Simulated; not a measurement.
# The cost of calculations on Pb3S3

Pb3S3 has 6 atoms, and is taken here with a charge of −1 and with spin multiplicity 2. A run at the RPA@PBE/def2-TZVPD level (306 basis functions) needed 18 s, on 4 threads of an Intel Xeon 6975P-C (Granite Rapids), building on an earlier run. Every run below took under a minute.

Neighbour distances: Pb–Pb 3.34 Å, Pb–S 2.56 to 2.80 Å. Single points, computed with an electronic-structure code. Settings: def2-TZVPD (306 functions); unrestricted; no search from other starts; core potential; started from an earlier run. Hardware for each run: 4 threads of an Intel Xeon 6975P-C (Granite Rapids).

| Method | Energy (hartree) | Correlation energy (hartree) | Wall time | Notes |
| --- | --- | --- | --- | --- |
| PBE-D4 | −1773.18481 | – | 6.0 s | also forces |
| r²SCAN-D4 | −1773.77239 | – | 13 s |  |
| LC-ωPBE | −1773.25894 | – | 11 s |  |
| PBE0-D4 | −1773.16763 | – | 15 s |  |
| r²SCAN0-D4 | −1773.57154 | – | 21 s |  |
| MP2 | −1770.15079 | −1.74228 | 22 s | 27 frozen orbitals |
| RPA@PBE | −1770.65584 | −2.35633 | 18 s | 27 frozen orbitals |

No ratio to PBE-D4 is drawn for the higher levels, since the runs differ in settings.

The RPA@PBE run was launched with `dft run in.yaml --threads 4 --pin off --events-out ev --progress --plain --max-ram 4787MiB`.

Times are wall-clock times, each measured once on a shared host, where other jobs can slow it. The program was a development build of December 2026, and later builds may differ in speed. Results belong to these settings; their convergence is not shown here.
